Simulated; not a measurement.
What PBE and HSE06 cost for Cd36ZnSe36

The system is a supercell of composition Cd36ZnSe36. A run at the HSE06 level (73 atoms, 1×1×1 shifted k mesh) finished in 45 s, on one NVIDIA H100 GPU and 4 threads of an AMD EPYC 7R13 (Zen 3), building on an earlier run.

Cell: 73 atoms, edges of 13.021, 13.021 and 14.156 Å, angles of 90°, 90° and 120°, 28.47 Å³ per atom. Single points with forces, computed with an electronic-structure code. Settings: no spin polarisation. Hardware for each run: one NVIDIA H100 GPU and 4 threads of an AMD EPYC 7R13 (Zen 3).

Method  Basis                         k mesh         Gap (eV)  Largest force (eV/Å)  Wall time  Notes
PBE     PAW (an earlier set), 420 eV  2×2×2 shifted  0.62      0.138                 26 s       started from an earlier run; also populations and analysis of states
r²SCAN  PAW (an earlier set), 500 eV  1×1×1 shifted  1.20      0.069                 6.7 s
HSE06   PAW (an earlier set), 420 eV  1×1×1 shifted  1.50      0.058                 45 s       started from an earlier run; also populations and analysis of states

No ratio to PBE is drawn for r²SCAN or HSE06, since the runs differ in settings.

Times are wall-clock times, each measured once on a host shared with other jobs, which makes it rough. Other jobs may have used the GPU too. The times of the program are those of a development build of December 2026. Gaps lie between the cell's highest filled and lowest empty level on the k mesh. The results hold for the settings shown, and need not be converged.
